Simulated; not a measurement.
C7H20GaN: results and run times by method

C7H20GaN has 29 atoms, and is taken here as neutral and with spin multiplicity 1. A run at the MP2/def2-SVP level (244 basis functions) needed 7.0 s, on 4 threads of an Arm Neoverse V2, building on an earlier run. Every run below took under a minute.

Neighbour distances include: Ga–N 2.21 Å, Ga–C 2.01 Å, C–N 1.50 Å, C–C 1.53 to 1.54 Å. Single points, computed with an electronic-structure code. Settings: no search from other starts. Hardware for each run: 4 threads of an Arm Neoverse V2.

Method     Basis                      Energy (hartree)  Correlation energy (hartree)  HOMO–LUMO gap (eV)  Dipole (D)  Wall time  Notes
PBE-D4     def2-TZVP (416 functions)  −2257.80212       –                             4.82                4.59        9.0 s      started from an earlier run; also forces
revPBE-D4  def2-TZVP (416 functions)  −2258.36960       –                             4.89                –           7.5 s      started from an earlier run
r²SCAN-D4  def2-TZVP (416 functions)  −2258.33583       –                             5.61                –           14 s       started from an earlier run
HF         STO-3G (78 functions)      −2228.17173       –                             14.94               –           0.60 s
PBE0-D4    def2-TZVP (416 functions)  −2257.90141       –                             6.83                –           15 s       started from an earlier run
B2PLYP     def2-TZVP (416 functions)  −2257.84299       –                             –                   –           25 s       17 frozen orbitals; started from an earlier run
MP2        def2-SVP (244 functions)   −2255.39299       −1.43927                      –                   –           7.0 s      17 frozen orbitals; started from an earlier run

No ratio to PBE-D4/def2-TZVP is drawn for the higher levels, since the runs differ in settings.

The MP2/def2-SVP run was launched with:
    dft run in.yaml --threads 4 --pin off --events-out ev --progress --plain --max-ram 6963MiB

Each time is the wall time of a single run on a shared host, where other jobs can slow it. The program was a development build of December 2026, and later builds may differ in speed. Results belong to these settings; their convergence is not shown here.
